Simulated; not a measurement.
Timings for Si2H3SF2: LDA, CCSD(T) and more

Si2H3SF2 (SMILES F[SiH]S[SiH2]F) has 8 atoms, and is taken here as neutral and with spin multiplicity 2. A run at the CCSD(T)/def2-TZVPP level (230 basis functions) took 3.3 min, on 4 threads of an Intel Xeon 6975P-C (Granite Rapids). Every run below took under five minutes.

Neighbour distances: Si–S 2.13 Å, Si–F 1.59 to 1.60 Å, Si–H 1.48 to 1.49 Å. Single points, run with an electronic-structure code. Settings: unrestricted. Each run used 4 threads of an Intel Xeon 6975P-C (Granite Rapids).

Method     Basis                       Energy (hartree)  Correlation energy (hartree)  Dipole (D)  Wall time  Notes
LDA        def2-TZVPP (230 functions)  −1173.95307       –                             –           1.0 s
revPBE-D4  def2-TZVPP (230 functions)  −1178.67798       –                             –           1.6 s
B97M-V     def2-TZVPP (230 functions)  −1178.60158       –                             –           5.0 s
r²SCAN-D4  def2-TZVPP (230 functions)  −1178.77057       –                             0.13        3.1 s      also forces
HSE06-D4   def2-TZVPP (230 functions)  −1178.32904       –                             –           3.0 s
PBE0-D4    def2-TZVPP (230 functions)  −1178.35785       –                             –           2.8 s
ωB97X-V    def2-TZVPP (230 functions)  −1178.70090       –                             –           6.0 s
PBE-QIDH   def2-TZVPP (230 functions)  −1178.07418       –                             –           3.6 s      17 frozen orbitals
MP2        def2-QZVPP (414 functions)  −1177.31105       −0.97300                      –           13 s       17 frozen orbitals
RPA@PBE    def2-TZVPP (230 functions)  −1177.67140       −1.44997                      –           3.2 s      17 frozen orbitals
CCSD(T)    def2-TZVPP (230 functions)  −1177.25946       −0.96094                      –           3.3 min    17 frozen orbitals

No ratio to LDA/def2-TZVPP is drawn for the higher levels, because of different settings or searches for a lower state.

The CCSD(T)/def2-TZVPP run was launched with:
    dft run in.yaml --threads 4 --pin off --events-out ev --progress --plain --max-ram 10444MiB

Each time is the wall time of a single run on a shared host, where other jobs can slow it. The program was a development build of December 2026, and later builds may differ in speed. Unless noted, its times include a search for a lower state from other starts. Results belong to these settings; their convergence is not shown here.
